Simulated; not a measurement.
# What PBEsol and r²SCAN cost for TaZn2N3

The system is a crystal of composition TaZn2N3. A relaxation of cell and atoms at the r²SCAN+rVV10 level (6 atoms, 12×12×4 k mesh) needed 64 s, on 2 threads of an Arm Neoverse V2. Every run below took under five minutes.

Starting cell: 6 atoms, space group P-3m1, edges of 3.108, 3.108 and 7.754 Å, angles of 90°, 90° and 120°, 10.81 Å³ per atom. Relaxation of cell and atoms, run with an electronic-structure code. Further output: fields on a grid. Settings: plane waves to 500 eV with PAW; a 12×12×4 k mesh; no spin polarisation. r²SCAN+rVV10 took 64 s on 2 threads of an Arm Neoverse V2. Result: relaxed volume 10.91 Å³/atom, no gap.

Starting cell: 6 atoms, space group P1, edges of 3.127, 3.119 and 7.761 Å, angles of 90.6°, 89.6° and 120.2°, 10.90 Å³ per atom. Relaxation of cell and atoms, computed with an electronic-structure code. Settings: plane waves to 420 eV with PAW; a 6×6×2 k mesh; no spin polarisation. PBEsol took 78 s on 2 threads of an Arm Neoverse V2. Result: relaxed volume 11.44 Å³/atom, no gap.

The r²SCAN+rVV10 run was launched with `dft run input.yaml --threads 2 --pin off --max-ram 2211MiB --backend cpu --events-out ev --progress --plain --runs-dir out`.

Times are wall-clock times, each measured once on a shared host, where other jobs can slow it. The program was a development build of December 2026, and later builds may differ in speed. Results belong to these settings; their convergence is not shown here.
